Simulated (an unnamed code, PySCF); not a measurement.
# C4H5ClN2Si at 3 levels of theory: results, times and hardware

C4H5ClN2Si (SMILES [SiH3]c1ccc(Cl)nn1) has 13 atoms, and is taken here as neutral and with spin multiplicity 1.

Neighbour distances include: C–Cl 1.72 Å, Si–C 1.90 Å, N–N 1.30 Å, C–N 1.32 Å. Single points, run with the unnamed code. Each run used 4 threads of an Arm Neoverse V1.

| Method | Basis | Energy (hartree) | Wall time | Notes |
| --- | --- | --- | --- | --- |
| r²SCAN-D4 | def2-SVP (145 functions) | −1013.94103 | 2.2 s | no search from other starts |
| HF | STO-3G (53 functions) | −1000.13997 | 0.24 s |  |

No cost ratio is given, since the runs differ in settings.

Neighbour distances include: C–Cl 1.72 Å, Si–C 1.90 Å, N–N 1.30 Å, C–N 1.32 Å. NMR calculation with field gradients, run with PySCF 2.14.0 (with in-house routines). Settings: pcSseg-1 (175 functions); density fitting; PBE0. Result: mean C shielding 36.5 ppm, mean H shielding 25.88 ppm, HOMO–LUMO gap 5.21 eV.

The r²SCAN-D4/def2-SVP run was launched with `dft run input.yaml --threads 4 --pin off --max-ram 7830MiB --events-out events.jsonl --progress --plain --runs-dir runs`.

Times are wall-clock times, each measured once on a host shared with other jobs, which makes it rough. The times of the unnamed code are those of a development build of December 2026. Unless noted, its times include a search for a lower state from other starts. Results belong to these settings; their convergence is not shown here.
